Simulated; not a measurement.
# LiSiNH2Te: results and run times by method

LiSiNH2Te has 6 atoms, and is taken here as neutral and with spin multiplicity 1. A run at the r²SCAN-D4/def2-SVP level (77 basis functions) took 2.5 s, on 1 thread of an Arm Neoverse V2. Every run below took under ten seconds.

Neighbour distances include: Si–Te 2.50 Å, N–Te 2.16 Å, Li–Te 2.65 Å, Si–N 1.70 Å. Single points, computed with an electronic-structure code. Hardware for each run: 1 thread of an Arm Neoverse V2.

| Method | Basis | Energy (hartree) | Wall time | Notes |
| --- | --- | --- | --- | --- |
| r²SCAN-D4 | def2-SVP (77 functions) | −620.81178 | 2.5 s | no search from other starts; core potential |
| HF | STO-3G (48 functions) | −6894.94856 | 0.46 s |  |

No cost ratio is given, since the runs differ in settings.

The r²SCAN-D4/def2-SVP run was launched with `dft run input.yaml --threads 1 --pin off --max-ram 2610MiB --events-out events.jsonl --progress --plain --runs-dir runs`.

Times are wall-clock times, each measured once on a host shared with other jobs, which makes it rough. The times of the program are those of a development build of December 2026. Unless noted, its times include a search for a lower state from other starts. The results hold for the settings shown, and need not be converged.
